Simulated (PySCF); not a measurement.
# SiPN2H7 at 5 levels of theory: results, times and hardware

SiPN2H7 (SMILES N[SiH](N)P) has 11 atoms, and is taken here as neutral and with spin multiplicity 1. An NMR calculation at the B3LYP/pcSseg-2 level (256 basis functions) took 27 s in PySCF, on 1 thread of an Arm Neoverse V1. Every run below took under a minute.

Neighbour distances include: Si–P 2.28 Å, Si–N 1.72 to 1.73 Å, P–H 1.43 Å, Si–H 1.50 Å. NMR calculations, computed with PySCF 2.14.0 (with in-house routines). Settings: pcSseg-2 (256 functions); density fitting. Each one ran with 1 thread of an Arm Neoverse V1.

| Method | Mean H shielding (ppm) | HOMO–LUMO gap (eV) | Wall time |
| --- | --- | --- | --- |
| BP86 | 29.60 | 5.13 | 37 s |
| PBE | 29.53 | 5.00 | 37 s |
| B3LYP | 29.81 | 6.46 | 27 s |
| BHandHLYP | 29.88 | 8.62 | 27 s |
| PBE0 | 29.63 | 6.96 | 27 s |

At the same numerical settings on the same kind of machine, PBE0 took about 0.72 times as long as PBE. A ratio under one can come from fewer iterations or a quieter host. No ratio to PBE is drawn for BHandHLYP, because of possibly different loads on the hosts.

Each time is the wall time of a single run on a shared host, where other jobs can slow it. Results belong to these settings; their convergence is not shown here.
